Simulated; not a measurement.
# Timings for ScTlO2: PBE and r²SCAN

The system is a crystal of composition ScTlO2. A run at the r²SCAN level (8 atoms, 8×8×2 k mesh) took 13 s, on 2 threads of an Arm Neoverse V2. Every run below took under a minute.

Cell: 8 atoms, space group P4/nmm, edges of 3.142, 3.142 and 12.600 Å, angles of 90°, 15.55 Å³ per atom. Single points with forces, stress and bands on a path, run with an electronic-structure code. Settings: an 8×8×2 k mesh; no spin polarisation. Hardware for each run: 2 threads of an Arm Neoverse V2.

| Method | Basis | Gap (eV) | Pressure (GPa) | Largest force (eV/Å) | Wall time |
| --- | --- | --- | --- | --- | --- |
| PBE | PAW, 420 eV | 0.87 | 2.9 | 0.178 | 5.6 s |
| r²SCAN | PAW, 500 eV | 1.20 | 0.0 | 0.001 | 13 s |

No cost ratio is given, since the runs differ in settings.

The r²SCAN run was launched with `dft run input.yaml --threads 2 --pin off --max-ram 3686MiB --backend cpu --events-out ev --progress --plain --runs-dir out`.

Times are wall-clock times, each measured once on a shared host, where other jobs can slow it. The times of the program are those of a development build of December 2026. Gaps are read on the k mesh, which can miss the band edges. Results belong to these settings; their convergence is not shown here.
